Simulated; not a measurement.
# How long does r²SCAN take for C3H3GaLi?

C3H3GaLi has 8 atoms, and is taken here with a charge of −1 and with spin multiplicity 1. A run at the r²SCAN-D4/def2-SVPD level (134 basis functions) needed 3.3 s, on 2 threads of an Arm Neoverse V1. Every run below took under ten seconds.

Neighbour distances include: Ga–C 2.04 Å, C–C 1.43 to 1.60 Å, Li–C 1.98 to 2.36 Å, C–H 1.11 Å. Single points, computed with an electronic-structure code. Hardware for each run: 2 threads of an Arm Neoverse V1.
- r²SCAN-D4 (def2-SVPD, 134 functions; no search from other starts): 3.3 s; energy −2047.95078 hartree
- HF (STO-3G, 41 functions): 0.72 s; energy −2021.89434 hartree

No cost ratio is given, since the runs differ in settings.

The r²SCAN-D4/def2-SVPD run was launched with `dft run input.yaml --threads 2 --pin off --max-ram 4350MiB --events-out events.jsonl --progress --plain --runs-dir runs`.

Times are wall-clock times, each measured once on a shared host, where other jobs can slow it. The program was a development build of December 2026, and later builds may differ in speed. Unless noted, its times include a search for a lower state from other starts. Results belong to these settings; their convergence is not shown here.
